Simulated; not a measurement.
# Si2N2H5 at 2 levels of theory: results, times and hardware

Si2N2H5 (SMILES [SiH2]N=N[SiH3]) has 9 atoms, and is taken here as neutral and with spin multiplicity 2. A run at the r²SCAN-D4/def2-SVP level (89 basis functions) took 3.9 s, on 2 threads of an Arm Neoverse V1. Every run below took under ten seconds.

Neighbour distances: Si–N 1.62 to 1.71 Å, N–N 1.26 Å, Si–H 1.45 to 1.47 Å. Single points, run with an electronic-structure code. Settings: unrestricted. Each one ran with 2 threads of an Arm Neoverse V1.
- r²SCAN-D4 (def2-SVP, 89 functions; no search from other starts): 3.9 s; energy −691.01329 hartree
- HF (STO-3G, 33 functions): 0.46 s; energy −681.47618 hartree

No ratio is drawn from the two times, since the runs differ in settings. ⟨S²⟩ of the unrestricted determinant reaches 1.36, against 0.75 for a pure spin state.

The r²SCAN-D4/def2-SVP run was launched with `dft run input.yaml --threads 2 --pin off --max-ram 4350MiB --events-out events.jsonl --progress --plain --runs-dir runs`.

Each time is the wall time of a single run on a host shared with other jobs, which makes it rough. The times of the program are those of a development build of December 2026. Unless noted, its times include a search for a lower state from other starts. The results hold for the settings shown, and need not be converged.
